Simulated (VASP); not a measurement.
# The cost of calculations on Si4C3

The system is a crystal of composition Si4C3. A run at the r²SCAN level (14 atoms, 6×6×10 k mesh) needed 29 min in VASP, with 1 MPI rank on an AMD EPYC (Zen 5).

Cell: 14 atoms, space group P6_3/m, edges of 8.279, 8.279 and 3.000 Å, angles of 90°, 90° and 120°, 12.72 Å³ per atom. Single points with forces and stress, run with VASP 6.6.1. Settings: a 6×6×10 k mesh; no spin polarisation.
- PBE (plane waves to 520 eV with PAW (C, Si)): 4.6 min with 1 MPI rank on an AMD EPYC 9R45 (Zen 5); no gap, pressure 0.0 GPa, largest force 0.011 eV/Å
- r²SCAN (plane waves to 660 eV with PAW (C, Si)): 29 min with 1 MPI rank on an AMD EPYC (Zen 5); no gap, pressure −2.5 GPa, largest force 0.182 eV/Å

No ratio is drawn from the two times, since the runs differ in hardware and settings. The time of r²SCAN includes a first step with PBE, which took 7.3 min.

Each step of the r²SCAN run was launched with `mpirun -np 1 vasp_std > vasp.out`.

Times are wall-clock times, each measured once on a host shared with other jobs, which makes it rough. The results hold for the settings shown, and need not be converged.
